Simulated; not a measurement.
# MoSOClF at 2 levels of theory: results, times and hardware

MoSOClF has 5 atoms, and is taken here with a charge of +1 and with spin multiplicity 2. A run at the PBE0/def2-TZVPD level (212 basis functions) needed 29 s, on 2 threads of an Arm Neoverse V1. Every run below took under a minute.

Neighbour distances: Mo–Cl 2.25 Å, Mo–S 2.10 Å, Mo–F 1.83 Å, Mo–O 1.66 Å. Single point, run with an electronic-structure code. Settings: def2-TZVPD (212 functions); unrestricted; core potential. PBE0 took 29 s on 2 threads of an Arm Neoverse V1. Result: energy −1101.10882 hartree.

Another geometry was used too. Neighbour distances: Mo–Cl 2.24 Å, Mo–S 2.09 Å, Mo–F 1.83 Å, Mo–O 1.66 Å. Single point with forces, run with an electronic-structure code. Settings: def2-mTZVPP (135 functions); unrestricted; core potential. wPBEh took 7.0 s on 4 threads of an Arm Neoverse V1. Result: energy −1101.12502 hartree.

The PBE0/def2-TZVPD run was launched with `dft run input.yaml --threads 2 --pin off --max-ram 5220MiB --events-out events.jsonl --progress --plain --runs-dir runs`.

Each time is the wall time of a single run on a host shared with other jobs, which makes it rough. The times of the program are those of a development build of December 2026. Unless noted, its times include a search for a lower state from other starts. The results hold for the settings shown, and need not be converged.
